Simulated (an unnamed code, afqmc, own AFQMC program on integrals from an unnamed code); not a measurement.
PtN2 at 9 levels of theory: results, times and hardware

PtN2 has 3 atoms, and is taken here with a charge of +1 and with spin multiplicity 4, which need not be its ground state. A run at the CCSD(T)/def2-QZVPP level (202 basis functions) needed 73 s in the unnamed code, on one NVIDIA H100 GPU and 1 thread of an AMD EPYC 7R13 (Zen 3).

Neighbour distances: Pt–N 2.09 Å, N–N 1.10 Å. Single points, computed with the unnamed code. Settings: unrestricted; core potential.

Method    Basis                       Energy (hartree)  Correlation energy (hartree)  Wall time  Hardware                                           Notes
PBE       def2-TZVP (102 functions)   −228.40457        –                             28 s       1 thread, AMD EPYC 7R13 (Zen 3)
r²SCAN    def2-TZVP (102 functions)   −228.48256        –                             1.9 min    1 thread, AMD EPYC 7R13 (Zen 3)
B3LYP     def2-TZVP (102 functions)   −228.52651        –                             40 s       1 thread, AMD EPYC 7R13 (Zen 3)
PBE0      def2-TZVP (102 functions)   −228.35538        –                             55 s       1 thread, AMD EPYC 7R13 (Zen 3)
ωB97M-V   def2-TZVP (102 functions)   −228.37298        –                             3.5 min    1 thread, AMD EPYC 7R13 (Zen 3)
B2PLYP    def2-TZVP (102 functions)   −228.18709        –                             1.8 min    1 thread, AMD EPYC 7R13 (Zen 3)                    6 frozen orbitals
CCSD(T)   def2-TZVPP (118 functions)  −227.73185        −0.64371                      31 s       1 × NVIDIA H100 + 1 thread, AMD EPYC 7R13 (Zen 3)  6 frozen orbitals
CCSD(T)   def2-QZVPP (202 functions)  −227.77702        −0.68328                      73 s       1 × NVIDIA H100 + 1 thread, AMD EPYC 7R13 (Zen 3)  6 frozen orbitals
CCSDT(Q)  def2-SVP (60 functions)     −227.43652        −0.49412                      76 s       1 × NVIDIA H100 + 1 thread, AMD EPYC 7R13 (Zen 3)  6 frozen orbitals

No ratio to PBE/def2-TZVP is drawn for the higher levels, because of different hardware or settings or searches for a lower state.

The geometry is the same as above. Single point, run with afqmc (an in-house AFQMC program). Settings: def2-SVP (60 functions); unrestricted; 19 correlated electrons; integrals made beforehand. AFQMC/HF (phaseless, with the HF trial state; statistical error 1.48 millihartree) on one NVIDIA H100 GPU and 2 threads of an AMD EPYC 7R13 (Zen 3). Result: energy −227.43440 hartree.

The CCSD(T)/def2-QZVPP run was launched with:
    dft run in.yaml --threads 1 --pin off --events-out ev --progress --plain --max-ram 16896MiB --backend cuda --devices 0, --max-vram 18GiB

Each time is the wall time of a single run on a shared host, where other jobs can slow it. Other jobs may have used the GPU too. The unnamed code was a development build of December 2026, and later builds may differ in speed. Unless noted, its times include a search for a lower state from other starts. The results hold for the settings shown, and need not be converged.
